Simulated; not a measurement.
# The cost of calculations on CH6LiSi2

CH6LiSi2 (SMILES [Li][SiH](C)[SiH2+]) has 10 atoms, and is taken here with a charge of +1 and with spin multiplicity 1. A run at the r²SCAN-D4/def2-SVP level (89 basis functions) finished in 2.0 s, on 2 threads of an Arm Neoverse V1. Every run below took under ten seconds.

Neighbour distances include: Si–Si 2.34 Å, Si–C 1.93 Å, Li–Si 2.60 Å, Si–H 1.47 to 1.51 Å. Single points, computed with an electronic-structure code. Each one ran with 2 threads of an Arm Neoverse V1.
- r²SCAN-D4 (def2-SVP, 89 functions; no search from other starts): 2.0 s; energy −627.62695 hartree
- HF (STO-3G, 34 functions): 0.12 s; energy −619.26912 hartree

No ratio is drawn from the two times, since the runs differ in settings.

The r²SCAN-D4/def2-SVP run was launched with `dft run input.yaml --threads 2 --pin off --max-ram 4350MiB --events-out events.jsonl --progress --plain --runs-dir runs`.

Times are wall-clock times, each measured once on a host shared with other jobs, which makes it rough. The times of the program are those of a development build of December 2026. Unless noted, its times include a search for a lower state from other starts. Results belong to these settings; their convergence is not shown here.
